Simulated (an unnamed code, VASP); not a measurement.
# Timings for In2AlSb3: PBE, HSE06 and more

The system is a crystal of composition In2AlSb3. A run at the HSE06 level (6 atoms, 6×6×2 k mesh) finished in 2.5 min in the unnamed code, on 4 threads of an Intel Xeon Platinum 8488C (Sapphire Rapids).

Cell: 6 atoms, space group P3m1, edges of 4.545, 4.545 and 11.131 Å, angles of 90°, 90° and 120°, 33.19 Å³ per atom. Single points with forces, stress and bands on a path, computed with the unnamed code. Settings: a 6×6×2 k mesh; no spin polarisation.
- PBE (plane waves to 420 eV with PAW): 7.7 s on 2 threads of an Arm Neoverse V1; gap 0.10 eV, pressure 1.4 GPa, largest force 0.056 eV/Å
- r²SCAN (plane waves to 500 eV with PAW): 5.9 s on 4 threads of an Intel Xeon Platinum 8488C (Sapphire Rapids); gap 0.55 eV, pressure 0.0 GPa, largest force 0.004 eV/Å
- HSE06 (plane waves to 420 eV with PAW): 2.5 min on 4 threads of an Intel Xeon Platinum 8488C (Sapphire Rapids); gap 0.78 eV, pressure −0.2 GPa, largest force 0.019 eV/Å

No ratio to PBE is drawn for r²SCAN or HSE06, since the runs differ in hardware or settings. From PBE to HSE06 the gap goes from 0.10 to 0.78 eV.

Starting cell: 6 atoms, space group P3m1, edges of 4.597, 4.597 and 11.261 Å, angles of 90°, 90° and 120°, 34.34 Å³ per atom. Relaxation of cell and atoms, computed with VASP 6.6.1. Settings: plane waves to 550 eV with PAW (Al, In_d, Sb); a 6×6×2 k mesh; no spin polarisation; r²SCAN. Result: relaxed volume 33.22 Å³/atom, gap 0.55 eV.

The HSE06 run was launched with `dft run input.yaml --threads 4 --pin off --max-ram 6451MiB --backend cpu --events-out ev --progress --plain --runs-dir out`.

Each time is the wall time of a single run on a host shared with other jobs, which makes it rough. The times of the unnamed code are those of a development build of December 2026. Gaps are read on the k mesh, which can miss the band edges. The results hold for the settings shown, and need not be converged.
